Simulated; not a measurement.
# Timings for C4H12F4S2Sn: PBE, RPA@PBE0 and more

C4H12F4S2Sn has 23 atoms, and is taken here with a charge of +1 and with spin multiplicity 2. A run at the RPA@PBE0/def2-SVPD level (354 basis functions) took 3.9 min, on 4 threads of an Arm Neoverse V2.

Neighbour distances: Sn–S 2.65 Å, Sn–F 1.99 to 2.00 Å, C–S 1.83 Å, C–H 1.11 Å. Single points, run with an electronic-structure code. Settings: no search from other starts; core potential. Each one ran with 4 threads of an Arm Neoverse V2.

| Method | Basis | Energy (hartree) | Correlation energy (hartree) | Wall time | Notes |
| --- | --- | --- | --- | --- | --- |
| PBE-D4 | def2-SVP (234 functions) | −1567.89028 | – | 17 s | unrestricted; started from an earlier run |
| HF | def2-SVP (234 functions) | −1563.67658 | – | 14 s | unrestricted; started from an earlier run |
| PBE0-D4 | def2-SVP (234 functions) | −1567.95915 | – | 19 s | unrestricted |
| RPA@PBE0 | def2-SVPD (354 functions) | −1566.31035 | −2.67953 | 3.9 min | 22 frozen orbitals; restricted open-shell |

No ratio to PBE-D4/def2-SVP is drawn for PBE0-D4/def2-SVP or RPA@PBE0/def2-SVPD, since the runs differ in settings.

The RPA@PBE0/def2-SVPD run was launched with `dft run in.yaml --threads 4 --pin off --events-out ev --progress --plain --max-ram 6963MiB`.

Each time is the wall time of a single run on a shared host, where other jobs can slow it. The times of the program are those of a development build of December 2026. The results hold for the settings shown, and need not be converged.
